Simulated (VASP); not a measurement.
# ReB6 at 2 levels of theory: results, times and hardware

The system is a crystal of composition ReB6. A run at the r²SCAN level (7 atoms, 10×10×10 k mesh) took 4.4 min in VASP, with 1 MPI rank on an Intel Xeon. Every run below took under five minutes.

Cell: 7 atoms, space group Pm-3, edges of 3.932 Å, angles of 90°, 8.68 Å³ per atom. Single points with forces and stress, computed with VASP 6.6.1. Settings: a 10×10×10 k mesh; no spin polarisation. Each run used 1 MPI rank on an Intel Xeon.
- PBE (plane waves to 600 eV with PAW (B, Re)): 50 s; no gap, pressure 1.1 GPa, largest force 0.060 eV/Å
- r²SCAN (plane waves to 660 eV with PAW (B, Re)): 4.4 min; no gap, pressure −0.2 GPa, largest force 0.015 eV/Å

No cost ratio is given, since the runs differ in settings. The time of r²SCAN includes a first step with PBE, which took 72 s.

Each step of the r²SCAN run was launched with `mpirun -np 1 vasp_std > vasp.out`.

Times are wall-clock times, each measured once on a host shared with other jobs, which makes it rough. Results belong to these settings; their convergence is not shown here.
